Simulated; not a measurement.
Timings for C6H5Cl2F: HF and r²SCAN

C6H5Cl2F (SMILES FC=C1C=CCC1(Cl)Cl) has 14 atoms, and is taken here as neutral and with spin multiplicity 1. A run at the r²SCAN-D4/def2-SVP level (159 basis functions) finished in 2.8 s, on 4 threads of an Arm Neoverse V1. Every run below took under ten seconds.

Neighbour distances: C–Cl 1.79 Å, C–F 1.34 Å, C–C 1.33 to 1.54 Å, C–H 1.07 to 1.09 Å. Single points, computed with an electronic-structure code. Each run used 4 threads of an Arm Neoverse V1.

Method     Basis                     Energy (hartree)  Wall time  Notes
r²SCAN-D4  def2-SVP (159 functions)  −1251.07619       2.8 s      no search from other starts
HF         STO-3G (58 functions)     −1234.48529       0.30 s

No cost ratio is given, since the runs differ in settings.

The r²SCAN-D4/def2-SVP run was launched with:
    dft run input.yaml --threads 4 --pin off --max-ram 7830MiB --events-out events.jsonl --progress --plain --runs-dir runs

Times are wall-clock times, each measured once on a shared host, where other jobs can slow it. The program was a development build of December 2026, and later builds may differ in speed. Unless noted, its times include a search for a lower state from other starts. Results belong to these settings; their convergence is not shown here.
